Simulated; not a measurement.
How long does RPA@PBE take for SiH3O?

SiH3O has 5 atoms, and is taken here with a charge of +1 and with spin multiplicity 3, which need not be its ground state. A run at the RPA@PBE/cc-pVDZ level (47 basis functions) took 2.4 s, on 1 thread of an Arm Neoverse V1. Every run below took under ten seconds.

Neighbour distances: Si–O 1.65 Å, Si–H 1.49 to 1.50 Å, O–H 0.96 Å. Single points, computed with an electronic-structure code. Settings: cc-pVDZ (47 functions); unrestricted. Hardware for each run: 1 thread of an Arm Neoverse V1.

Method   Energy (hartree)  Correlation energy (hartree)  Wall time  Notes
PBE      −365.84242        –                             1.7 s
revPBE   −365.99443        –                             1.6 s
r²SCAN   −366.00923        –                             3.9 s
HF       −365.13298        –                             1.8 s
B3LYP    −366.08897        –                             2.1 s
PBE0     −365.86218        –                             2.2 s
ωB97M-V  −366.00596        –                             9.5 s
B2PLYP   −365.86921        –                             4.3 s      6 frozen orbitals
RPA@PBE  −365.55773        −0.47439                      2.4 s      6 frozen orbitals

No ratio to PBE is drawn for the higher levels, because of searches for a lower state.

The RPA@PBE run was launched with:
    dft run in.yaml --threads 1 --pin off --events-out ev --progress --plain --max-ram 2393MiB

Times are wall-clock times, each measured once on a shared host, where other jobs can slow it. The times of the program are those of a development build of December 2026. Unless noted, its times include a search for a lower state from other starts. Results belong to these settings; their convergence is not shown here.
